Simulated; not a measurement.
# What HF and r²SCAN cost for C2H8BSe

C2H8BSe (SMILES BC[SeH+]C) has 12 atoms, and is taken here with a charge of +1 and with spin multiplicity 1. A run at the r²SCAN-D4/def2-SVP level (114 basis functions) needed 3.3 s, on 2 threads of an Intel Xeon at 2.5 GHz (Skylake/Cascade Lake).

Neighbour distances include: C–Se 1.94 to 1.97 Å, B–C 1.57 Å, Se–H 1.46 Å, C–H 1.09 Å. Single points, computed with an electronic-structure code. Each run used 2 threads of an Intel Xeon at 2.5 GHz (Skylake/Cascade Lake).
- r²SCAN-D4 (def2-SVP, 114 functions; no search from other starts): 3.3 s; energy −2506.66977 hartree
- HF (STO-3G, 41 functions): 0.55 s; energy −2477.18591 hartree

No cost ratio is given, since the runs differ in settings.

The r²SCAN-D4/def2-SVP run was launched with `dft run input.yaml --threads 2 --pin off --max-ram 4350MiB --events-out events.jsonl --progress --plain --runs-dir runs`.

Each time is the wall time of a single run on a shared host, where other jobs can slow it. The program was a development build of December 2026, and later builds may differ in speed. Unless noted, its times include a search for a lower state from other starts. Results belong to these settings; their convergence is not shown here.
